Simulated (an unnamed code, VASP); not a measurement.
# B6N6 at 2 levels of theory: results, times and hardware

The system is an interface cell of composition B6N6. A relaxation of the atoms and part of the cell at the r²SCAN level (12 atoms, 12×12×4 k mesh) took 21 s in the unnamed code, on 4 threads of an Intel Xeon 6975P-C (Granite Rapids).

Starting cell: 12 atoms, edges of 2.552, 2.552 and 12.501 Å, angles of 90°, 90° and 120°. Relaxation of the atoms and part of the cell, run with the unnamed code. Further output: fields on a grid. Settings: plane waves to 500 eV with PAW (an earlier set); a 12×12×4 k mesh; no spin polarisation. r²SCAN took 21 s on 4 threads of an Intel Xeon 6975P-C (Granite Rapids). Result: gap 5.75 eV.

Another structure of this composition: 12 atoms, edges of 2.563, 2.563 and 12.591 Å, angles of 90°, 90° and 120°. Single point with forces and stress, computed with VASP 6.6.1. Settings: plane waves to 520 eV with PAW (B, N); a 12×12×4 k mesh; no spin polarisation; PBE. Result: gap 5.18 eV.

The r²SCAN run was launched with `dft run input.yaml --threads 4 --pin off --max-ram 10240MiB --backend cpu --events-out ev --progress --plain --runs-dir out`.

Each time is the wall time of a single run on a shared host, where other jobs can slow it. The unnamed code was a development build of December 2026, and later builds may differ in speed. Gaps lie between the cell's highest filled and lowest empty level on the k mesh. Results belong to these settings; their convergence is not shown here.
